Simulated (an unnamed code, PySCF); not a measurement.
# Timings for BHBr: PBE, CCSD(T) and more

BHBr has 3 atoms, and is taken here with a charge of +1 and with spin multiplicity 1. A run at the CCSD(T)/def2-TZVPPD level (111 basis functions) needed 18 s in the unnamed code, on 1 thread of an Arm Neoverse V1.

Neighbour distances: B–Br 1.87 Å, B–H 1.19 Å. Single points, run with the unnamed code. Each one ran with 1 thread of an Arm Neoverse V1.

| Method | Basis | Energy (hartree) | Correlation energy (hartree) | Wall time | Notes |
| --- | --- | --- | --- | --- | --- |
| PBE | STO-3G (24 functions) | −2570.34237 | – | 0.91 s |  |
| SVWN5 | STO-3G (24 functions) | −2566.76819 | – | 0.60 s |  |
| r²SCAN | STO-3G (24 functions) | −2570.88902 | – | 2.4 s |  |
| HF | STO-3G (24 functions) | −2569.31018 | – | 0.14 s |  |
| B3LYP | STO-3G (24 functions) | −2570.80941 | – | 0.97 s |  |
| HSE06 | STO-3G (24 functions) | −2570.55947 | – | 1.1 s |  |
| PBE0 | STO-3G (24 functions) | −2570.56064 | – | 0.91 s |  |
| B2PLYP | STO-3G (24 functions) | −2570.46144 | – | 1.2 s | 10 frozen orbitals |
| MP2 | STO-3G (24 functions) | −2569.37754 | −0.06737 | 0.16 s | 10 frozen orbitals |
| RPA@PBE | STO-3G (24 functions) | −2569.44092 | −0.14907 | 1.3 s | 10 frozen orbitals |
| CCSD(T) | STO-3G (24 functions) | −2569.40031 | −0.09013 | 0.28 s | 10 frozen orbitals |
| CCSD(T) | def2-TZVPPD (111 functions) | −2597.72038 | −0.38350 | 18 s | 10 frozen orbitals |
| CCSDT | STO-3G (24 functions) | −2569.40148 | −0.09131 | 0.56 s | 10 frozen orbitals |
| CCSDT(Q) | STO-3G (24 functions) | −2569.40161 | −0.09144 | 0.89 s | 10 frozen orbitals |
| CCSDTQ | STO-3G (24 functions) | −2569.40105 | −0.09087 | 21 s | 10 frozen orbitals |
| full CI | STO-3G (24 functions) | −2569.40068 | – | 1.9 s | 10 frozen orbitals |

At the same numerical settings on the same kind of machine, B2PLYP/STO-3G took about 0.50 times as long as r²SCAN/STO-3G, RPA@PBE/STO-3G about 0.56 times and full CI/STO-3G about 0.78 times. A ratio under one can come from fewer iterations or a quieter host. No ratio to r²SCAN/STO-3G is drawn for some of the others, because of different settings or a very short run. CCSDTQ/STO-3G lies 0.74 millihartree below CCSD(T)/STO-3G.

The geometry is the same as above. Single points, computed with PySCF 2.14.0. Settings: STO-3G (24 functions). Hardware for each run: 1 thread of an Arm Neoverse N1.

| Method | Energy (hartree) | Correlation energy (hartree) | HOMO–LUMO gap (eV) | Notes |
| --- | --- | --- | --- | --- |
| PBE | −2570.34236 | – | 3.59 |  |
| r²SCAN | −2570.88898 | – | 3.94 |  |
| B3LYP | −2570.80941 | – | 5.18 |  |
| B2PLYP | −2570.46144 | – | – | 10 frozen orbitals |
| MP2 | −2569.37754 | −0.06737 | – | 10 frozen orbitals |
| CISD | −2569.39129 | −0.08111 | – | 10 frozen orbitals |
| CCSD(T) | −2569.40031 | −0.09013 | – | 10 frozen orbitals |
| CCSDTQ | −2569.40105 | −0.09087 | – | 10 frozen orbitals |

CCSDTQ lies 0.74 millihartree below CCSD(T).

The CCSD(T)/def2-TZVPPD run was launched with `dft run job.yaml --threads 1 --pin off --max-ram 2610MiB --events-out events.jsonl --progress --plain --runs-dir runs`.

Each time is the wall time of a single run on a host shared with other jobs, which makes it rough. The times of the unnamed code are those of a development build of December 2026. Unless noted, its times include a search for a lower state from other starts. The results hold for the settings shown, and need not be converged.
